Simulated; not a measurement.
# The cost of calculations on C23

C23 has 23 atoms, and is taken here with a charge of +1 and with spin multiplicity 2. A run at the RPA@PBE/def2-SVP level (322 basis functions) finished in 22 s, on one NVIDIA H100 GPU and 2 threads of an AMD EPYC 7R13 (Zen 3), building on an earlier run. Every run below took under a minute.

Neighbour distances: C–C 1.26 to 1.72 Å. Single points, computed with an electronic-structure code. Settings: unrestricted; no search from other starts; started from an earlier run. Hardware for each run: one NVIDIA H100 GPU and 2 threads of an AMD EPYC 7R13 (Zen 3).

| Method | Basis | Energy (hartree) | Correlation energy (hartree) | Wall time | Notes |
| --- | --- | --- | --- | --- | --- |
| PBE-D4 | def2-SVP (322 functions) | −873.56872 | – | 22 s |  |
| r²SCAN-D4 | def2-TZVP (713 functions) | −874.98058 | – | 30 s | density fitting |
| PBE0-D4 | def2-SVP (322 functions) | −873.51169 | – | 20 s |  |
| MP2 | def2-SVP (322 functions) | −871.47885 | −2.44464 | 21 s | 23 frozen orbitals |
| RPA@PBE | def2-SVP (322 functions) | −873.01641 | −4.42098 | 22 s | 23 frozen orbitals |

No ratio to PBE-D4/def2-SVP is drawn for the higher levels, because of different settings or a start from an earlier run. ⟨S²⟩ of the unrestricted determinant reaches 7.70, against 0.75 for a pure spin state. A busy host probably lengthened these runs.

The RPA@PBE/def2-SVP run was launched with `dft run in.yaml --threads 2 --pin off --events-out ev --progress --plain --max-ram 32768MiB --backend cuda --devices 0, --max-vram 18GiB`.

Times are wall-clock times, each measured once on a shared host, where other jobs can slow it. Other jobs may have used the GPU too. The times of the program are those of a development build of December 2026. Results belong to these settings; their convergence is not shown here.
